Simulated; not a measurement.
# TiSiH6O7: results and run times by method

TiSiH6O7 has 15 atoms, and is taken here as neutral and with spin multiplicity 1. A run at the CCSD(T)/def2-TZVPP level (407 basis functions) took 51 s, on one NVIDIA H100 GPU and 4 threads of an AMD EPYC 7R13 (Zen 3). Every run below took under a minute.

Neighbour distances: Ti–Si 3.19 Å, Ti–O 1.79 to 1.83 Å, Si–O 1.62 to 1.64 Å, O–H 0.96 to 0.97 Å. Single points, computed with an electronic-structure code. Each one ran with one NVIDIA H100 GPU and 4 threads of an AMD EPYC 7R13 (Zen 3).

| Method | Basis | Energy (hartree) | Correlation energy (hartree) | HOMO–LUMO gap (eV) | Dipole (D) | Wall time | Notes |
| --- | --- | --- | --- | --- | --- | --- | --- |
| LDA | def2-TZVPP (407 functions) | −1662.94578 | – | 4.38 | – | 3.2 s |  |
| BLYP-D4 | def2-TZVPP (407 functions) | −1669.85505 | – | 4.42 | – | 3.9 s |  |
| B97M-V | def2-TZVPP (407 functions) | −1669.41514 | – | 5.04 | – | 3.4 s |  |
| r²SCAN-D4 | def2-TZVPP (407 functions) | −1669.57526 | – | 4.94 | 1.91 | 4.8 s | also forces |
| HSE06-D4 | def2-TZVPP (407 functions) | −1668.94487 | – | 6.40 | – | 4.0 s |  |
| PBE0-D4 | def2-TZVPP (407 functions) | −1668.98317 | – | 7.20 | – | 2.8 s |  |
| r²SCANh-D4 | def2-TZVPP (407 functions) | −1669.52102 | – | 5.98 | – | 3.0 s |  |
| PBE-QIDH | def2-TZVPP (407 functions) | −1668.71098 | – | – | – | 3.5 s | 17 frozen orbitals |
| MP2 | def2-QZVPP (742 functions) | −1668.04591 | −2.40818 | – | – | 7.5 s | 17 frozen orbitals |
| RPA@PBE | def2-TZVPP (407 functions) | −1668.78941 | −3.37563 | – | – | 8.5 s | 17 frozen orbitals |
| CCSD(T) | def2-TZVPP (407 functions) | −1667.91127 | −2.32394 | – | – | 51 s | 17 frozen orbitals |

No ratio to LDA/def2-TZVPP is drawn for the higher levels, because of different settings or a GPU on a shared host.

The CCSD(T)/def2-TZVPP run was launched with `dft run in.yaml --threads 4 --pin off --events-out ev --progress --plain --max-ram 41984MiB --backend cuda --devices 0, --max-vram 37GiB`.

Times are wall-clock times, each measured once on a host shared with other jobs, which makes it rough. Other jobs may have used the GPU too. The times of the program are those of a development build of December 2026. Unless noted, its times include a search for a lower state from other starts. Results belong to these settings; their convergence is not shown here.
